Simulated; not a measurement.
# What LDA and CCSD(T) cost for Si2H4IF

Si2H4IF (SMILES F[SiH]([SiH3])I) has 8 atoms, and is taken here as neutral and with spin multiplicity 1. A run at the CCSD(T)/def2-TZVPP level (221 basis functions) finished in 1.9 min, on 4 threads of an Arm Neoverse V1. Every run below took under five minutes.

Neighbour distances: Si–I 2.44 Å, Si–Si 2.34 Å, Si–F 1.60 Å, Si–H 1.48 to 1.49 Å. Single points, run with an electronic-structure code. Settings: core potential. Hardware for each run: 4 threads of an Arm Neoverse V1.

| Method | Basis | Energy (hartree) | Correlation energy (hartree) | HOMO–LUMO gap (eV) | Dipole (D) | Wall time | Notes |
| --- | --- | --- | --- | --- | --- | --- | --- |
| LDA | def2-TZVPP (221 functions) | −975.70129 | – | 4.78 | – | 1.1 s |  |
| revPBE-D4 | def2-TZVPP (221 functions) | −979.00374 | – | 4.90 | – | 1.8 s |  |
| B97M-V | def2-TZVPP (221 functions) | −978.90348 | – | 5.36 | – | 8.5 s |  |
| r²SCAN-D4 | def2-TZVPP (221 functions) | −979.12714 | – | 5.41 | 1.45 | 4.4 s | also forces |
| HSE06-D4 | def2-TZVPP (221 functions) | −978.76226 | – | 6.03 | – | 3.2 s |  |
| PBE0-D4 | def2-TZVPP (221 functions) | −978.78167 | – | 6.79 | – | 2.9 s |  |
| r²SCAN0-D4 | def2-TZVPP (221 functions) | −979.08252 | – | 7.12 | – | 4.6 s |  |
| B2PLYP | def2-TZVPP (221 functions) | −978.63950 | – | – | – | 5.5 s | 15 frozen orbitals |
| MP2 | def2-QZVPP (399 functions) | −977.69498 | −1.20608 | – | – | 15 s | 15 frozen orbitals |
| RPA@PBE | def2-TZVPP (221 functions) | −977.86991 | −1.46446 | – | – | 4.6 s | 15 frozen orbitals |
| CCSD(T) | def2-TZVPP (221 functions) | −977.48845 | −1.02381 | – | – | 1.9 min | 15 frozen orbitals |

On like hardware and at like settings, B2PLYP/def2-TZVPP took about 4.8 times as long as LDA/def2-TZVPP, RPA@PBE/def2-TZVPP about 4.0 times and CCSD(T)/def2-TZVPP about 100 times. No ratio to LDA/def2-TZVPP is drawn for r²SCAN-D4/def2-TZVPP or MP2/def2-QZVPP, since the runs differ in settings.

The CCSD(T)/def2-TZVPP run was launched with `dft run in.yaml --threads 4 --pin off --events-out ev --progress --plain --max-ram 10444MiB`.

Times are wall-clock times, each measured once on a host shared with other jobs, which makes it rough. The program was a development build of December 2026, and later builds may differ in speed. Unless noted, its times include a search for a lower state from other starts. The results hold for the settings shown, and need not be converged.
